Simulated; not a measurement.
# MgCd2 at 2 levels of theory: results, times and hardware

The system is a crystal of composition MgCd2. A relaxation of cell and atoms at the r²SCAN+rVV10 level (3 atoms, 8×8×8 k mesh) finished in 55 s, on 2 threads of an Arm Neoverse V2. Every run below took under five minutes.

Starting cell: 3 atoms, space group R3m, edges of 7.442 Å, angles of 24.6°, 20.95 Å³ per atom. Relaxation of cell and atoms, run with an electronic-structure code. Settings: plane waves to 500 eV with PAW; an 8×8×8 k mesh; no spin polarisation. r²SCAN+rVV10 took 55 s on 2 threads of an Arm Neoverse V2. Result: relaxed volume 21.09 Å³/atom, no gap.

Starting cell: 6 atoms, space group P1, edges of 7.465, 14.985 and 7.468 Å, angles of 24.6°, 24.4° and 24.4°, 20.99 Å³ per atom. Relaxation of cell and atoms, run with an electronic-structure code. Settings: plane waves to 420 eV with PAW; a 6×4×6 k mesh; no spin polarisation. PBEsol took 3.0 min on 2 threads of an Arm Neoverse V2. Result: relaxed volume 21.10 Å³/atom, no gap.

The r²SCAN+rVV10 run was launched with `dft run input.yaml --threads 2 --pin off --max-ram 2211MiB --backend cpu --events-out ev --progress --plain --runs-dir out`.

Times are wall-clock times, each measured once on a shared host, where other jobs can slow it. The times of the program are those of a development build of December 2026. The results hold for the settings shown, and need not be converged.
